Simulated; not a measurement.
CH6GeO at 12 levels of theory: results, times and hardware

CH6GeO has 9 atoms, and is taken here as neutral and with spin multiplicity 1. A run at the CCSD(T)/def2-TZVPP level (194 basis functions) took 53 s, on 4 threads of an Arm Neoverse V1. Every run below took under a minute.

Neighbour distances: Ge–O 1.99 Å, C–O 1.41 Å, Ge–H 1.59 to 1.85 Å, C–H 1.09 to 1.10 Å. The geometry comes from a search for a transition state. Single points, run with an electronic-structure code. Each one ran with 4 threads of an Arm Neoverse V1.

Method     Basis                       Energy (hartree)  Correlation energy (hartree)  HOMO–LUMO gap (eV)  Wall time  Notes
BLYP-D4    def2-TZVPP (194 functions)  −2193.94035       –                             –                   1.3 s
PBE-D4     def2-TZVPP (194 functions)  −2193.45919       –                             –                   1.3 s
B97M-V     def2-TZVPP (194 functions)  −2193.49142       –                             –                   6.0 s
r²SCAN-D4  def2-TZVPP (194 functions)  −2193.83288       –                             –                   2.7 s
HF         STO-3G (34 functions)       −2166.32674       –                             –                   0.10 s
B3LYP-D4   def2-TZVPP (194 functions)  −2193.97109       –                             –                   1.9 s
PBE0-D4    def2-TZVPP (194 functions)  −2193.51251       –                             5.33                1.9 s
ωB97M-V    def2-TZVPP (194 functions)  −2193.72819       –                             –                   6.0 s
PBE-QIDH   def2-TZVPP (194 functions)  −2193.15893       –                             –                   3.4 s      11 frozen orbitals
MP2        def2-QZVPP (383 functions)  −2192.57609       −0.99866                      –                   13 s       11 frozen orbitals
RPA@PBE    def2-TZVPP (194 functions)  −2192.61078       −1.13709                      –                   3.1 s      11 frozen orbitals
CCSD(T)    def2-TZVPP (194 functions)  −2192.28350       −0.75401                      –                   53 s       11 frozen orbitals

On like hardware and at like settings, PBE-QIDH/def2-TZVPP took about 2.6 times as long as PBE-D4/def2-TZVPP, RPA@PBE/def2-TZVPP about 2.4 times and CCSD(T)/def2-TZVPP about 41 times. No ratio to PBE-D4/def2-TZVPP is drawn for MP2/def2-QZVPP, since the runs differ in settings.

The CCSD(T)/def2-TZVPP run was launched with:
    dft run in.yaml --threads 4 --pin off --events-out ev --progress --plain --max-ram 9574MiB

Each time is the wall time of a single run on a host shared with other jobs, which makes it rough. The times of the program are those of a development build of December 2026. Unless noted, its times include a search for a lower state from other starts. The results hold for the settings shown, and need not be converged.
